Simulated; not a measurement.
# The cost of calculations on C3H6O3

C3H6O3 (SMILES COC=C(O)O) has 12 atoms, and is taken here as neutral and with spin multiplicity 1. A run at the CCSD(T)/def2-TZVPP level (270 basis functions) took 4.4 min, on 4 threads of an Arm Neoverse V2.

Neighbour distances: C–O 1.34 to 1.41 Å, C–C 1.33 Å, O–H 0.96 to 0.97 Å, C–H 1.08 to 1.10 Å. Single points, run with an electronic-structure code. Each one ran with 4 threads of an Arm Neoverse V2.

| Method | Basis | Energy (hartree) | Correlation energy (hartree) | HOMO–LUMO gap (eV) | Dipole (D) | Wall time | Notes |
| --- | --- | --- | --- | --- | --- | --- | --- |
| PBE-D4 | def2-TZVPP (270 functions) | −343.32601 | – | 4.80 | 1.02 | 2.2 s | also forces |
| r²SCAN-D4 | def2-TZVPP (270 functions) | −343.52735 | – | 5.67 | 1.04 | 4.0 s | also forces |
| PBE0-D4 | def2-TZVPP (270 functions) | −343.33250 | – | 6.94 | – | 2.4 s |  |
| ωB97M-V | def2-TZVPP (270 functions) | −343.58699 | – | 10.64 | 1.06 | 9.5 s | also forces |
| ωB97X-V | def2-TZVPP (270 functions) | −343.59448 | – | 11.19 | – | 6.5 s |  |
| B2PLYP | def2-TZVPP (270 functions) | −343.45355 | – | – | – | 5.5 s | 6 frozen orbitals |
| MP2 | def2-QZVPP (522 functions) | −343.09454 | −1.29192 | – | – | 32 s | 6 frozen orbitals |
| CCSD(T) | def2-TZVPP (270 functions) | −343.06468 | −1.27796 | – | – | 4.4 min | 6 frozen orbitals |

At the same numerical settings on the same kind of machine, r²SCAN-D4/def2-TZVPP took about 1.8 times as long as PBE-D4/def2-TZVPP, and ωB97M-V/def2-TZVPP about 4.3 times. No ratio to PBE-D4/def2-TZVPP is drawn for the other higher levels, since the runs differ in settings.

The CCSD(T)/def2-TZVPP run was launched with `dft run in.yaml --threads 4 --pin off --events-out ev --progress --plain --max-ram 10444MiB`.

Each time is the wall time of a single run on a shared host, where other jobs can slow it. The program was a development build of December 2026, and later builds may differ in speed. Unless noted, its times include a search for a lower state from other starts. Results belong to these settings; their convergence is not shown here.
